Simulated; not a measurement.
# How long does CCSD(T) take for CAs?

CAs has 2 atoms, and is taken here with a charge of +1 and with spin multiplicity 1. A run at the CCSD(T)/def2-QZVPP level (146 basis functions) finished in 73 s, on 1 thread of an Arm Neoverse V2.

Neighbour distances: C–As 1.90 Å. The geometry need not be a minimum. Single points, computed with an electronic-structure code.

| Method | Basis | Energy (hartree) | Correlation energy (hartree) | Wall time | Hardware | Notes |
| --- | --- | --- | --- | --- | --- | --- |
| PBE | cc-pVDZ (41 functions) | −2273.01813 | – | 8.0 s | 1 thread, Intel Xeon at 2.6 GHz | unrestricted |
| r²SCAN | cc-pVDZ (41 functions) | −2273.36280 | – | 32 s | 1 thread, Intel Xeon at 2.6 GHz | unrestricted |
| HF | cc-pVDZ (41 functions) | −2271.56311 | – | 3.6 s | 1 thread, Intel Xeon at 2.6 GHz | unrestricted |
| B3LYP | cc-pVDZ (41 functions) | −2273.43945 | – | 12 s | 1 thread, Intel Xeon at 2.6 GHz | unrestricted |
| PBE0 | cc-pVDZ (41 functions) | −2273.07170 | – | 9.5 s | 1 thread, Intel Xeon at 2.6 GHz | unrestricted |
| ωB97M-V | cc-pVDZ (41 functions) | −2273.26198 | – | 16 s | 1 thread, Intel Xeon at 2.6 GHz | unrestricted |
| B2PLYP | cc-pVDZ (41 functions) | −2272.93834 | – | 9.0 s | 1 thread, Intel Xeon at 2.6 GHz | 15 frozen orbitals; unrestricted |
| MP2 | 6-31G (38 functions) | −2271.29524 | −0.06510 | 3.2 s | 1 thread, Arm Neoverse V1 | 15 frozen orbitals; unrestricted |
| RPA@PBE | cc-pVDZ (41 functions) | −2271.83516 | −0.33844 | 12 s | 1 thread, Intel Xeon at 2.6 GHz | 15 frozen orbitals; unrestricted |
| MRCISD+Q(6,6) | STO-3G (23 functions) | −2246.35746 | – | 0.91 s | 1 thread, Arm Neoverse V2 | frozen core |
| CCSD(T) | cc-pVDZ (41 functions) | −2271.72393 | −0.22288 | 2.4 s | 1 thread, Intel Xeon at 2.6 GHz | 15 frozen orbitals |
| CCSD(T) | def2-QZVPP (146 functions) | −2271.85688 | −0.27033 | 73 s | 1 thread, Arm Neoverse V2 | 15 frozen orbitals |
| CCSDT(Q) | cc-pVDZ (41 functions) | −2271.72885 | −0.22779 | 8.0 s | 1 thread, Intel Xeon at 2.6 GHz | 15 frozen orbitals |
| full CI | 6-31G (38 functions) | −2271.33323 | – | 6.4 min | 1 thread, Arm Neoverse V1 | 15 frozen orbitals |

On like hardware and at like settings, CCSDT(Q)/cc-pVDZ took about 3.3 times as long as CCSD(T)/cc-pVDZ. No ratio to CCSD(T)/cc-pVDZ is drawn for full CI/6-31G, since the runs differ in hardware and settings. ⟨S²⟩ of the unrestricted determinant reaches 1.77, against 0.00 for a pure spin state. CCSDT(Q)/cc-pVDZ lies 4.92 millihartree below CCSD(T)/cc-pVDZ.

The CCSD(T)/def2-QZVPP run was launched with `dft run in.yaml --threads 1 --pin off --events-out ev --progress --plain --max-ram 2393MiB`.

Times are wall-clock times, each measured once on a shared host, where other jobs can slow it. The program was a development build of December 2026, and later builds may differ in speed. Unless noted, its times include a search for a lower state from other starts. The results hold for the settings shown, and need not be converged.
